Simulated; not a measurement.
# SnAs2: results and run times by method

The system is a crystal of composition SnAs2. A run at the PBE0 level (6 atoms, 6×6×4 k mesh) took 4.4 min, on 2 threads of an Intel Xeon Platinum 8259CL (Cascade Lake).

Cell: 6 atoms, space group P4/nmm, edges of 4.024, 4.024 and 8.243 Å, angles of 90°, 22.25 Å³ per atom. Single points with forces, stress, DOS, Bader charges, populations and fields on a grid, run with an electronic-structure code. Settings: plane waves to 420 eV with PAW; no spin polarisation.
- PBE (8×8×4 mesh; started from an earlier run; also bands on a path): 61 s on 1 thread of an Arm Neoverse V2; no gap, pressure 3.6 GPa, largest force 1.284 eV/Å
- PBE0 (6×6×4 mesh): 4.4 min on 2 threads of an Intel Xeon Platinum 8259CL (Cascade Lake); no gap, pressure 1.1 GPa, largest force 1.082 eV/Å

No cost ratio is given, since the runs differ in hardware and settings. The forces show that the atoms are well away from equilibrium.

The PBE0 run was launched with `dft run input.yaml --threads 2 --pin off --max-ram 5632MiB --backend cpu --events-out ev --progress --plain --runs-dir out`.

Each time is the wall time of a single run on a host shared with other jobs, which makes it rough. The times of the program are those of a development build of December 2026. Results belong to these settings; their convergence is not shown here.
